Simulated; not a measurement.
OsCu4 at 6 levels of theory: results, times and hardware

OsCu4 has 5 atoms, and is taken here as neutral and with spin multiplicity 1. A run at the CCSD(T)/def2-SVP level (156 basis functions) needed 3.7 min, on 4 threads of an Arm Neoverse V2, building on an earlier run. Every run below took under five minutes.

Neighbour distances: Os–Cu 2.41 Å, Cu–Cu 2.54 Å. Single points, run with an electronic-structure code. Settings: no search from other starts; core potential; started from an earlier run. Each one ran with 4 threads of an Arm Neoverse V2.

Method     Basis                      Energy (hartree)  Correlation energy (hartree)  HOMO–LUMO gap (eV)  Dipole (D)  Wall time  Notes
BLYP-D4    def2-TZVP (220 functions)  −6653.21360       –                             0.25                –           6.5 s
PBE-D4     def2-TZVP (220 functions)  −6651.90598       –                             0.30                0.52        6.0 s      also forces
r²SCAN-D4  def2-TZVP (220 functions)  −6652.78459       –                             0.55                –           12 s
PBE0-D4    def2-TZVP (220 functions)  −6651.78365       –                             2.08                –           14 s
PBE-QIDH   def2-TZVP (220 functions)  −6650.47954       –                             –                   –           22 s       36 frozen orbitals
CCSD(T)    def2-SVP (156 functions)   −6646.14791       −1.63584                      –                   –           3.7 min    36 frozen orbitals

No ratio to PBE-D4/def2-TZVP is drawn for the higher levels, since the runs differ in settings. The T1 diagnostic reaches 0.071, so coupled cluster is less dependable here than usual.

The CCSD(T)/def2-SVP run was launched with:
    dft run in.yaml --threads 4 --pin off --events-out ev --progress --plain --max-ram 8704MiB

Times are wall-clock times, each measured once on a host shared with other jobs, which makes it rough. The program was a development build of December 2026, and later builds may differ in speed. Results belong to these settings; their convergence is not shown here.
